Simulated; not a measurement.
# The cost of calculations on CHNaSn

CHNaSn (SMILES [CH]1=[Sn+][Na-]1) has 4 atoms, and is taken here as neutral and with spin multiplicity 1. A run at the CCSD(T)/def2-TZVPP level (127 basis functions) finished in 14 s, on 2 threads of an Arm Neoverse V1. Every run below took under a minute.

Neighbour distances: Na–Sn 3.15 Å, Sn–C 1.93 Å, Na–C 2.36 Å, C–H 1.09 Å. Single points, run with an electronic-structure code. Settings: core potential. Each run used 2 threads of an Arm Neoverse V1.
- PBE0 (def2-TZVPD, 137 functions; also forces): 2.8 s; energy −415.10562 hartree, HOMO–LUMO gap 3.37 eV, dipole 6.65 D
- CCSD(T) (def2-TZVPP, 127 functions; 6 frozen orbitals): 14 s; energy −414.27974 hartree, correlation energy −0.69349 hartree

No ratio is drawn from the two times, since the runs differ in settings.

Another geometry was used too. Neighbour distances: Na–Sn 2.99 Å, Sn–C 1.93 Å, Na–C 2.37 Å, C–H 1.09 Å. Single point, run with an electronic-structure code. Settings: def2-SVP (60 functions); no search from other starts; core potential. r²SCAN-D4 took 1.2 s on 2 threads of an Arm Neoverse V1. Result: energy −415.16655 hartree.

The CCSD(T)/def2-TZVPP run was launched with `dft run input.yaml --threads 2 --pin off --max-ram 4350MiB --events-out events.jsonl --progress --plain --runs-dir runs`.

Each time is the wall time of a single run on a host shared with other jobs, which makes it rough. The times of the program are those of a development build of December 2026. Unless noted, its times include a search for a lower state from other starts. Results belong to these settings; their convergence is not shown here.
